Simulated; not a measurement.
# Timings for Si5H2: PBE, PBE0 and more

Si5H2 has 7 atoms, and is taken here as neutral and with spin multiplicity 3, which need not be its ground state. A run at the PBE0-D4/def2-TZVP level (197 basis functions) took 18 s, on 4 threads of an Arm Neoverse V2. Every run below took under a minute.

Neighbour distances: Si–Si 2.33 Å, Si–H 1.48 Å. Single points, computed with an electronic-structure code. Settings: def2-TZVP (197 functions); unrestricted; no search from other starts. Hardware for each run: 4 threads of an Arm Neoverse V2.

| Method | Energy (hartree) | Wall time | Notes |
| --- | --- | --- | --- |
| PBE-D4 | −1447.87607 | 9.5 s | started from an earlier run |
| r²SCAN-D4 | −1448.45555 | 26 s | started from an earlier run |
| PBE0-D4 | −1447.99321 | 18 s |  |

No ratio to PBE-D4 is drawn for r²SCAN-D4 or PBE0-D4, because of different settings or a start from an earlier run.

The PBE0-D4 run was launched with `dft run in.yaml --threads 4 --pin off --events-out ev --progress --plain --max-ram 3916MiB`.

Times are wall-clock times, each measured once on a host shared with other jobs, which makes it rough. The program was a development build of December 2026, and later builds may differ in speed. Results belong to these settings; their convergence is not shown here.
